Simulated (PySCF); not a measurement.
# What BP86 and ωB97X cost for C3H8N

C3H8N (SMILES [CH2-]CNC) has 12 atoms, and is taken here with a charge of −1 and with spin multiplicity 1. A run at the ωB97X-D3(BJ)/ma-def2-TZVP level (188 basis functions) needed 7.5 s in PySCF, on 1 thread of an Intel Xeon Platinum 8488C (Sapphire Rapids). Every run below took under ten seconds.

Neighbour distances: C–N 1.44 to 1.50 Å, C–C 1.49 Å, N–H 1.02 Å, C–H 1.10 to 1.12 Å. Single points, computed with PySCF 2.14.0 (with in-house routines). Settings: density fitting. Each run used 1 thread of an Intel Xeon Platinum 8488C (Sapphire Rapids).
- BP86-D3(BJ) (6-311+G**, 136 functions): 7.8 s; energy −173.87859 hartree, HOMO–LUMO gap 1.65 eV
- ωB97X-D3(BJ) (ma-def2-TZVP, 188 functions): 7.5 s; energy −173.96408 hartree, HOMO–LUMO gap 5.25 eV

No ratio is drawn from the two times, since the runs differ in settings. The highest filled level lies above zero in at least one run, where the extra charge is then held only by the finite basis.

Times are wall-clock times, each measured once on a shared host, where other jobs can slow it. Results belong to these settings; their convergence is not shown here.
